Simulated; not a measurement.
Timings for C2H6F2OSi: PBE, CCSD(T) and more

C2H6F2OSi (SMILES CC(O)(F)[SiH2]F) has 12 atoms, and is taken here as neutral and with spin multiplicity 1. A run at the CCSD(T)/def2-TZVPP level (281 basis functions) needed 6.9 min, on 4 threads of an Arm Neoverse V2.

Neighbour distances include: Si–F 1.60 Å, Si–C 1.91 Å, C–F 1.41 Å, C–O 1.38 Å. Single points, run with an electronic-structure code. Each one ran with 4 threads of an Arm Neoverse V2.

Method     Basis                       Energy (hartree)  Correlation energy (hartree)  HOMO–LUMO gap (eV)  Dipole (D)  Wall time  Notes
PBE-D4     def2-TZVPP (281 functions)  −643.93132        –                             6.27                1.80        2.6 s      also forces
r²SCAN-D4  def2-TZVPP (281 functions)  −644.26209        –                             7.00                1.83        4.9 s      also forces
PBE0-D4    def2-TZVPP (281 functions)  −643.96938        –                             8.66                –           3.1 s
ωB97M-V    def2-TZVPP (281 functions)  −644.32061        –                             12.66               1.81        14 s       also forces
ωB97X-V    def2-TZVPP (281 functions)  −644.29409        –                             13.14               –           9.5 s
B2PLYP     def2-TZVPP (281 functions)  −644.10555        –                             –                   –           7.0 s      10 frozen orbitals
MP2        def2-QZVPP (535 functions)  −643.45802        −1.30132                      –                   –           35 s       10 frozen orbitals
CCSD(T)    def2-TZVPP (281 functions)  −643.40949        −1.27827                      –                   –           6.9 min    10 frozen orbitals

With matching settings and hardware, r²SCAN-D4/def2-TZVPP took about 1.9 times as long as PBE-D4/def2-TZVPP, and ωB97M-V/def2-TZVPP about 5.4 times. No ratio to PBE-D4/def2-TZVPP is drawn for the other higher levels, since the runs differ in settings.

The CCSD(T)/def2-TZVPP run was launched with:
    dft run in.yaml --threads 4 --pin off --events-out ev --progress --plain --max-ram 10444MiB

Each time is the wall time of a single run on a shared host, where other jobs can slow it. The program was a development build of December 2026, and later builds may differ in speed. Unless noted, its times include a search for a lower state from other starts. The results hold for the settings shown, and need not be converged.
